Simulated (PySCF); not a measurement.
# Timings for C5H7F3O2: PBE and PBE0

C5H7F3O2 (SMILES FC(F)(F)C1OCCCO1) has 17 atoms, and is taken here as neutral and with spin multiplicity 1. An NMR calculation at the PBE0/pcSseg-1 level (205 basis functions) took 44 s in PySCF, on 1 thread of an Intel Xeon 6975P-C (Granite Rapids). Every run below took under a minute.

Neighbour distances: C–F 1.33 to 1.34 Å, C–O 1.39 to 1.42 Å, C–C 1.53 Å, C–H 1.09 to 1.12 Å. NMR calculation with field gradients and fields on a grid, computed with PySCF 2.14.0 (with in-house routines). Settings: pcSseg-1 (205 functions); density fitting; continuum solvent, methanol. PBE0 took 44 s on 1 thread of an Intel Xeon 6975P-C (Granite Rapids). Result: mean C shielding 107.1 ppm, mean H shielding 27.96 ppm, HOMO–LUMO gap 9.87 eV.

Another geometry was used too. Neighbour distances: C–F 1.33 to 1.34 Å, C–O 1.40 to 1.42 Å, C–C 1.53 to 1.55 Å, C–H 1.09 to 1.11 Å. NMR calculation, run with PySCF 2.14.0 (with in-house routines). Settings: pcSseg-1 (205 functions); density fitting; continuum solvent, acetone. PBE took 21 s on 1 thread of an Intel Xeon 6975P-C (Granite Rapids). Result: mean C shielding 99.7 ppm, mean H shielding 27.75 ppm, HOMO–LUMO gap 7.31 eV.

Each time is the wall time of a single run on a shared host, where other jobs can slow it. The results hold for the settings shown, and need not be converged.
